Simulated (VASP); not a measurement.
# Timings for Mg17Br36: PBE and r²SCAN

The system is a supercell of composition Mg17Br36 with a charge of −2 per cell. A run at the r²SCAN level (53 atoms, 2×2×2 k mesh) needed 3.1 h in VASP, with 1 MPI rank on an Intel Xeon (Emerald Rapids).

Cell: 53 atoms, edges of 11.572, 11.572 and 12.804 Å, angles of 90°, 90° and 120°, 28.02 Å³ per atom. Single points with forces and stress, run with VASP 6.6.1. Settings: a 2×2×2 k mesh; no spin polarisation.

| Method | Basis | Largest force (eV/Å) | Wall time | Hardware | Notes |
| --- | --- | --- | --- | --- | --- |
| PBE | PAW (Br, Mg), 520 eV | 0.020 | 34 min | 1 MPI rank, AMD EPYC (Zen 5) |  |
| r²SCAN | PAW (Br, Mg), 580 eV | 0.114 | 3.1 h | 1 MPI rank, Intel Xeon (Emerald Rapids) | also field gradients |

No cost ratio is given, since the runs differ in hardware and settings. The time of r²SCAN includes a first step with PBE, which took 44 min.

Each step of the r²SCAN run was launched with `mpirun -np 1 vasp_std > vasp.out`.

Each time is the wall time of a single run on a host shared with other jobs, which makes it rough. The results hold for the settings shown, and need not be converged.
